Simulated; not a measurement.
CH2SSi2: results and run times by method

CH2SSi2 (SMILES [Si]=C1[SiH2]S1) has 6 atoms, and is taken here as neutral and with spin multiplicity 1. A run at the r²SCAN-D4/def2-SVP level (78 basis functions) needed 1.4 s, on 2 threads of an Arm Neoverse V1.

Neighbour distances: Si–S 2.16 Å, C–S 1.86 Å, Si–C 1.77 to 1.83 Å, Si–H 1.45 Å. Single points, computed with an electronic-structure code. Each one ran with 2 threads of an Arm Neoverse V1.

Method     Basis                    Energy (hartree)  Wall time  Notes
r²SCAN-D4  def2-SVP (78 functions)  −1015.96004       1.4 s      no search from other starts
HF         STO-3G (34 functions)    −1002.79795       0.12 s

No cost ratio is given, since the runs differ in settings.

The r²SCAN-D4/def2-SVP run was launched with:
    dft run input.yaml --threads 2 --pin off --max-ram 4350MiB --events-out events.jsonl --progress --plain --runs-dir runs

Times are wall-clock times, each measured once on a host shared with other jobs, which makes it rough. The times of the program are those of a development build of December 2026. Unless noted, its times include a search for a lower state from other starts. The results hold for the settings shown, and need not be converged.
